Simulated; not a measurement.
# What PBE and HSE06 cost for Al32P31F

The system is a supercell of composition Al32P31F. A run at the HSE06 level (64 atoms, 1×1×1 shifted k mesh) took 3.0 min, on 7 threads of an Arm Neoverse V2. Every run below took under five minutes.

Cell: 64 atoms, edges of 10.940 Å, angles of 90°, 20.46 Å³ per atom. Single points with forces, populations and analysis of states, run with an electronic-structure code. Settings: plane waves to 420 eV with PAW; a 1×1×1 shifted k mesh; no spin polarisation; symmetry off.

| Method | Gap (eV) | Largest force (eV/Å) | Wall time | Hardware |
| --- | --- | --- | --- | --- |
| LDA | 1.70 | 0.110 | 10 s | 1 × NVIDIA H100 + 2 threads, AMD EPYC 7R13 (Zen 3) |
| PBE | 1.79 | 0.095 | 12 s | 1 × NVIDIA H100 + 2 threads, AMD EPYC 7R13 (Zen 3) |
| HSE06 | 2.39 | 0.118 | 3.0 min | 7 threads, Arm Neoverse V2 |
| PBE0 | 3.08 | 0.125 | 36 s | 1 × NVIDIA H100 + 2 threads, AMD EPYC 7R13 (Zen 3) |

No ratio to PBE is drawn for HSE06 or PBE0, because of different hardware or a GPU on a shared host. From PBE to HSE06 the gap goes from 1.79 to 2.39 eV.

The HSE06 run was launched with `dft run in.yaml --threads 7 --pin off --max-ram 13300MiB --runs-dir r --events-out ev --progress --plain`.

Each time is the wall time of a single run on a host shared with other jobs, which makes it rough. Other jobs may have used the GPU too. The program was a development build of December 2026, and later builds may differ in speed. Gaps lie between the cell's highest filled and lowest empty level on the k mesh. The results hold for the settings shown, and need not be converged.
